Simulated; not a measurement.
# What PBE and r²SCAN cost for Ti36HO71

The system is a supercell of composition Ti36HO71. A run at the r²SCAN level (108 atoms, 1×1×1 k mesh) finished in 11 s, on one NVIDIA H100 GPU and 4 threads of an AMD EPYC 7R13 (Zen 3).

Cell: 108 atoms, edges of 11.396, 11.396 and 11.091 Å, angles of 110°, 110° and 90°, 11.67 Å³ per atom. Single points with forces, run with an electronic-structure code. Settings: spin-polarised; total moment held. Each one ran with one NVIDIA H100 GPU and 4 threads of an AMD EPYC 7R13 (Zen 3).

| Method | Basis | k mesh | Gap (eV) | Largest force (eV/Å) | Net moment (μB) | Wall time | Notes |
| --- | --- | --- | --- | --- | --- | --- | --- |
| PBE | PAW (an earlier set), 420 eV | 2×2×2 shifted | 0.02 | 0.102 | 1.00 | 40 s | started from an earlier run; also populations, field gradients and analysis of states |
| r²SCAN | PAW (an earlier set), 500 eV | 1×1×1 | 0.11 | 0.130 | 1.00 | 11 s |  |

No cost ratio is given, since the runs differ in settings.

Times are wall-clock times, each measured once on a host shared with other jobs, which makes it rough. Other jobs may have used the GPU too. The times of the program are those of a development build of December 2026. With spin, its times can include a search for a lower state. Gaps lie between the cell's highest filled and lowest empty level on the k mesh. Some runs may not have reached the lowest state. Results belong to these settings; their convergence is not shown here.
